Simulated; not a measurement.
# What HF and r²SCAN cost for GaSnSiH2F

GaSnSiH2F has 6 atoms, and is taken here as neutral and with spin multiplicity 1. A run at the r²SCAN-D4/def2-SVP level (100 basis functions) needed 1.8 s, on 1 thread of an Intel Xeon 6975P-C (Granite Rapids).

Neighbour distances include: Sn–Si 2.62 Å, Ga–Si 2.88 Å, Ga–F 1.85 Å, Sn–H 1.84 Å. Single points, computed with an electronic-structure code. Hardware for each run: 1 thread of an Intel Xeon 6975P-C (Granite Rapids).

| Method | Basis | Energy (hartree) | HOMO–LUMO gap (eV) | Wall time | Notes |
| --- | --- | --- | --- | --- | --- |
| r²SCAN-D4 | def2-SVP (100 functions) | −2529.25190 | 1.34 | 1.8 s | no search from other starts; core potential |
| HF | STO-3G (61 functions) | −8248.80051 | – | 5.1 s |  |

No ratio is drawn from the two times, since the runs differ in settings.

The r²SCAN-D4/def2-SVP run was launched with `dft run input.yaml --threads 1 --pin off --max-ram 2610MiB --events-out events.jsonl --progress --plain --runs-dir runs`.

Each time is the wall time of a single run on a host shared with other jobs, which makes it rough. The program was a development build of December 2026, and later builds may differ in speed. Unless noted, its times include a search for a lower state from other starts. Results belong to these settings; their convergence is not shown here.
